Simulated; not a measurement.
# Timings for Zn2Br4: PBE, RPA@PBE and more

Zn2Br4 has 6 atoms, and is taken here with a charge of +1 and with spin multiplicity 2. A run at the RPA@PBE/def2-SVP level (190 basis functions) took 15 s, on 4 threads of an Arm Neoverse V2, building on an earlier run. Every run below took under a minute.

Neighbour distances: Zn–Br 2.31 to 2.43 Å. Single points, run with an electronic-structure code. Settings: def2-SVP (190 functions); unrestricted; no search from other starts; started from an earlier run. Each one ran with 4 threads of an Arm Neoverse V2.

| Method | Energy (hartree) | Correlation energy (hartree) | Wall time | Notes |
| --- | --- | --- | --- | --- |
| PBE-D4 | −13851.49621 | – | 17 s | also forces |
| r²SCAN-D4 | −13853.53044 | – | 42 s |  |
| HSE06-D4 | −13851.91449 | – | 22 s |  |
| PBE0-D4 | −13851.89560 | – | 24 s |  |
| PBE-QIDH | −13849.94066 | – | 43 s | 54 frozen orbitals |
| MP2 | −13844.95284 | −1.48175 | 22 s | 54 frozen orbitals |
| RPA@PBE | −13845.44242 | −2.08967 | 15 s | 54 frozen orbitals |

No ratio to PBE-D4 is drawn for the higher levels, since the runs differ in settings.

The RPA@PBE run was launched with `dft run in.yaml --threads 4 --pin off --events-out ev --progress --plain --max-ram 4787MiB`.

Times are wall-clock times, each measured once on a shared host, where other jobs can slow it. The times of the program are those of a development build of December 2026. Results belong to these settings; their convergence is not shown here.
